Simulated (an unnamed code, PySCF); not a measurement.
# Timings for C2H11O2PSi2: r²SCAN, CCSD(T) and more

C2H11O2PSi2 (SMILES CCO[SiH](P)O[SiH3]) has 18 atoms, and is taken here as neutral and with spin multiplicity 1. A run at the CCSD(T)/def2-SVP level (165 basis functions) finished in 54 s in the unnamed code, on 4 threads of an Arm Neoverse V1.

Neighbour distances include: Si–P 2.27 Å, Si–O 1.66 Å, C–O 1.42 Å, C–C 1.52 Å. Single points, run with the unnamed code. Hardware for each run: 4 threads of an Arm Neoverse V1.
- MP2 (def2-TZVPP, 404 functions; 19 frozen orbitals): 17 s; energy −1151.96990 hartree, correlation energy −1.22299 hartree
- CCSD(T) (def2-SVP, 165 functions; 19 frozen orbitals): 54 s; energy −1151.21894 hartree, correlation energy −1.08378 hartree

No ratio is drawn from the two times, since the runs differ in settings.

Another geometry was used too. Neighbour distances include: Si–P 2.24 Å, Si–O 1.61 to 1.62 Å, C–O 1.40 Å, C–C 1.52 Å. NMR calculation with field gradients, computed with PySCF 2.14.0 (with in-house routines). Settings: pcSseg-1 (195 functions); density fitting; PBE0. Result: mean C shielding 144.9 ppm, mean H shielding 28.54 ppm, HOMO–LUMO gap 7.55 eV.

Another geometry was used too. Neighbour distances include: Si–P 2.24 Å, Si–O 1.62 Å, C–O 1.40 Å, C–C 1.52 Å. Single point, computed with the unnamed code. Settings: def2-SVP (165 functions); no search from other starts. r²SCAN-D4 took 2.8 s on 4 threads of an Arm Neoverse V1. Result: energy −1153.05881 hartree.

The CCSD(T)/def2-SVP run was launched with `dft run input.yaml --threads 4 --pin off --max-ram 7830MiB --events-out events.jsonl --progress --plain --runs-dir runs`.

Each time is the wall time of a single run on a shared host, where other jobs can slow it. The unnamed code was a development build of December 2026, and later builds may differ in speed. Unless noted, its times include a search for a lower state from other starts. Results belong to these settings; their convergence is not shown here.
